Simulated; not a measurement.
# C4H6N2O2: results and run times by method

C4H6N2O2 (SMILES CC(=NC=O)C(N)=O) has 14 atoms, and is taken here as neutral and with spin multiplicity 1. A run at the CCSD(T)/def2-SVP level (142 basis functions) took 1.9 min, on 2 threads of an AMD EPYC (Zen 3). Every run below took under five minutes.

Neighbour distances include: C–O 1.20 to 1.21 Å, C–N 1.27 to 1.39 Å, C–C 1.49 to 1.53 Å, N–H 1.01 Å. Single points, computed with an electronic-structure code. Each run used 2 threads of an AMD EPYC (Zen 3).

| Method | Basis | Energy (hartree) | Correlation energy (hartree) | Wall time | Notes |
| --- | --- | --- | --- | --- | --- |
| MP2 | def2-TZVPP (332 functions) | −415.25909 | −1.49844 | 31 s | 8 frozen orbitals |
| CCSD(T) | def2-SVP (142 functions) | −414.57600 | −1.29782 | 1.9 min | 8 frozen orbitals |

No ratio is drawn from the two times, since the runs differ in settings.

Another geometry was used too. Neighbour distances include: C–O 1.20 to 1.21 Å, C–N 1.26 to 1.35 Å, C–C 1.49 to 1.52 Å, N–H 1.01 Å. Single point, computed with an electronic-structure code. Settings: def2-SVP (142 functions); no search from other starts. r²SCAN-D4 took 4.2 s on 2 threads of an AMD EPYC (Zen 3). Result: energy −415.45813 hartree, HOMO–LUMO gap 3.28 eV.

The CCSD(T)/def2-SVP run was launched with `dft run input.yaml --threads 2 --pin off --max-ram 5220MiB --events-out events.jsonl --progress --plain --runs-dir runs`.

Times are wall-clock times, each measured once on a shared host, where other jobs can slow it. The times of the program are those of a development build of December 2026. Unless noted, its times include a search for a lower state from other starts. The results hold for the settings shown, and need not be converged.
